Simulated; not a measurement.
# The cost of calculations on CH9BN2Si

CH9BN2Si (SMILES BC(N)[SiH2]N) has 14 atoms, and is taken here as neutral and with spin multiplicity 1. A geometry optimisation at the B3LYP-D4/def2-SVP level (119 basis functions) finished in 52 s, on 2 threads of an AMD EPYC 7B13 (Zen 3). Every run below took under a minute.

Neighbour distances at the start include: Si–N 1.75 Å, Si–C 1.95 Å, C–N 1.47 Å, B–C 1.53 Å. Geometry optimisations, run with an electronic-structure code. Settings: def2-SVP (119 functions).

| Method | Energy (hartree) | Dipole (D) | Wall time | Hardware |
| --- | --- | --- | --- | --- |
| PBE-D4 | −466.77113 | 4.57 | 47 s | 4 threads, Arm Neoverse V1 |
| B3LYP-D4 | −467.18006 | 2.30 | 52 s | 2 threads, AMD EPYC 7B13 (Zen 3) |

No cost ratio is given, since the runs differ in hardware and settings.

The B3LYP-D4 run was launched with `dft run input.yaml --threads 2 --pin off --max-ram 3072MiB --backend cpu --events-out ev --progress --plain --runs-dir out`.

Times are wall-clock times, each measured once on a shared host, where other jobs can slow it. The program was a development build of December 2026, and later builds may differ in speed. Unless noted, its times include a search for a lower state from other starts. Results belong to these settings; their convergence is not shown here.
